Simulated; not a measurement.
CB2: results and run times by method

CB2 has 3 atoms, and is taken here with a charge of −1 and with spin multiplicity 4, which need not be its ground state. A run at the CCSD(T)/def2-TZVPPD level (111 basis functions) took 2.3 s, on 4 threads of an Arm Neoverse V2, building on an earlier run. Every run below took under ten seconds.

Neighbour distances: B–C 1.48 Å, B–B 1.66 Å. Single points, computed with an electronic-structure code. Settings: unrestricted. Hardware for each run: 4 threads of an Arm Neoverse V2.

Method      Basis                        Energy (hartree)  Correlation energy (hartree)  Wall time  Notes
PBE-D4      def2-TZVPD (111 functions)   −87.48253         –                             0.65 s     no search from other starts; started from an earlier run
revPBE-D4   def2-TZVPD (111 functions)   −87.60082         –                             0.60 s     no search from other starts; started from an earlier run
r²SCAN-D4   def2-TZVPD (111 functions)   −87.56051         –                             1.3 s      no search from other starts; started from an earlier run
HF          STO-3G (15 functions)        −85.68880         –                             0.05 s     no search from other starts
PBE0-D4     def2-TZVPD (111 functions)   −87.48865         –                             0.75 s     started from an earlier run
r²SCAN0-D4  def2-TZVPD (111 functions)   −87.54909         –                             1.4 s      no search from other starts; started from an earlier run
r²SCANh-D4  def2-TZVPD (111 functions)   −87.55576         –                             1.4 s      no search from other starts; started from an earlier run
B2PLYP      def2-TZVPD (111 functions)   −87.51701         –                             1.1 s      3 frozen orbitals; no search from other starts; started from an earlier run
MP2         def2-TZVPD (111 functions)   −87.33987         −0.29932                      0.40 s     3 frozen orbitals; no search from other starts; started from an earlier run
RPA@PBE     def2-TZVPD (111 functions)   −87.54077         −0.52588                      0.80 s     3 frozen orbitals; no search from other starts; started from an earlier run
CCSD(T)     def2-TZVPPD (111 functions)  −87.37815         −0.33760                      2.3 s      3 frozen orbitals; no search from other starts; started from an earlier run

No ratio to PBE-D4/def2-TZVPD is drawn for the higher levels, because of different settings or a start from an earlier run. The highest filled level lies above zero in at least one run, where the extra charge is then held only by the finite basis.

The CCSD(T)/def2-TZVPPD run was launched with:
    dft run in.yaml --threads 4 --pin off --events-out ev --progress --plain --max-ram 3916MiB

Each time is the wall time of a single run on a shared host, where other jobs can slow it. The program was a development build of December 2026, and later builds may differ in speed. Unless noted, its times include a search for a lower state from other starts. The results hold for the settings shown, and need not be converged.
